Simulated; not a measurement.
How long does r²SCAN take for CH2GaMgN?

CH2GaMgN has 6 atoms, and is taken here as neutral and with spin multiplicity 1. A run at the r²SCAN-D4/def2-SVP level (88 basis functions) needed 2.9 s, on 2 threads of an Intel Xeon at 2.5 GHz (Skylake/Cascade Lake).

Neighbour distances include: Mg–Ga 2.71 Å, Ga–C 2.34 Å, Mg–N 1.96 Å, Mg–C 2.47 Å. Single points, run with an electronic-structure code. Each run used 2 threads of an Intel Xeon at 2.5 GHz (Skylake/Cascade Lake).

Method     Basis                    Energy (hartree)  HOMO–LUMO gap (eV)  Wall time  Notes
r²SCAN-D4  def2-SVP (88 functions)  −2218.46258       2.84                2.9 s      no search from other starts
HF         STO-3G (39 functions)    −2190.23181       –                   2.1 s

No ratio is drawn from the two times, since the runs differ in settings.

The r²SCAN-D4/def2-SVP run was launched with:
    dft run input.yaml --threads 2 --pin off --max-ram 4350MiB --events-out events.jsonl --progress --plain --runs-dir runs

Times are wall-clock times, each measured once on a host shared with other jobs, which makes it rough. The program was a development build of December 2026, and later builds may differ in speed. Unless noted, its times include a search for a lower state from other starts. Results belong to these settings; their convergence is not shown here.
